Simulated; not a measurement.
The cost of calculations on HfO2

The system is a periodic cell of composition HfO2. A run at the HSE06 level (96 atoms, 1×1×1 k mesh) finished in 24 min, on 7 threads of an Arm Neoverse V2.

Cell: 96 atoms, space group P1, edges of 10.192, 10.353 and 11.026 Å, angles of 90°, 99.6° and 90°, 11.95 Å³ per atom. Single points with forces, populations and analysis of states, run with an electronic-structure code. Settings: plane waves to 420 eV with PAW; a 1×1×1 k mesh; no spin polarisation. Each run used 7 threads of an Arm Neoverse V2.

Method  Gap (eV)  Largest force (eV/Å)  Wall time  Notes
PBEsol  3.05      4.834                 49 s       also stress
HSE06   4.60      5.025                 24 min

No cost ratio is given, since the runs differ in settings. From PBEsol to HSE06 the gap goes from 3.05 to 4.60 eV. The forces show that the atoms are well away from equilibrium.

Each time is the wall time of a single run on a host shared with other jobs, which makes it rough. The program was a development build of December 2026, and later builds may differ in speed. Gaps are read on the k mesh, which can miss the band edges. The results hold for the settings shown, and need not be converged.
